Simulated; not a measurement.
# Timings for Mo3S6: PBE, PBE-QIDH and more

Mo3S6 has 9 atoms, and is taken here as neutral and with spin multiplicity 3, which need not be its ground state. A run at the PBE-QIDH/def2-TZVP level (342 basis functions) took 2.1 min, on 4 threads of an Arm Neoverse V2, building on an earlier run.

Neighbour distances: Mo–Mo 2.60 to 2.84 Å, Mo–S 2.12 to 2.35 Å. Single points, computed with an electronic-structure code. Settings: unrestricted; no search from other starts. Each one ran with 4 threads of an Arm Neoverse V2.
- PBE-D4 (def2-TZVP, 342 functions; core potential; started from an earlier run): 18 s; energy −2593.42211 hartree
- r²SCAN-D4 (def2-TZVP, 342 functions; core potential; started from an earlier run): 49 s; energy −2594.25276 hartree
- HF (STO-3G, 135 functions): 30 s; energy −14167.43916 hartree
- PBE0-D4 (def2-TZVP, 342 functions; core potential; started from an earlier run): 40 s; energy −2593.39909 hartree
- r²SCANh-D4 (def2-TZVP, 342 functions; core potential; started from an earlier run): 65 s; energy −2594.14836 hartree
- PBE-QIDH (def2-TZVP, 342 functions; 30 frozen orbitals; core potential; started from an earlier run): 2.1 min; energy −2592.53990 hartree

No ratio to PBE-D4/def2-TZVP is drawn for the higher levels, because of a start from an earlier run. ⟨S²⟩ of the unrestricted determinant reaches 5.85, against 2.00 for a pure spin state.

The PBE-QIDH/def2-TZVP run was launched with `dft run in.yaml --threads 4 --pin off --events-out ev --progress --plain --max-ram 6963MiB`.

Times are wall-clock times, each measured once on a host shared with other jobs, which makes it rough. The program was a development build of December 2026, and later builds may differ in speed. Results belong to these settings; their convergence is not shown here.
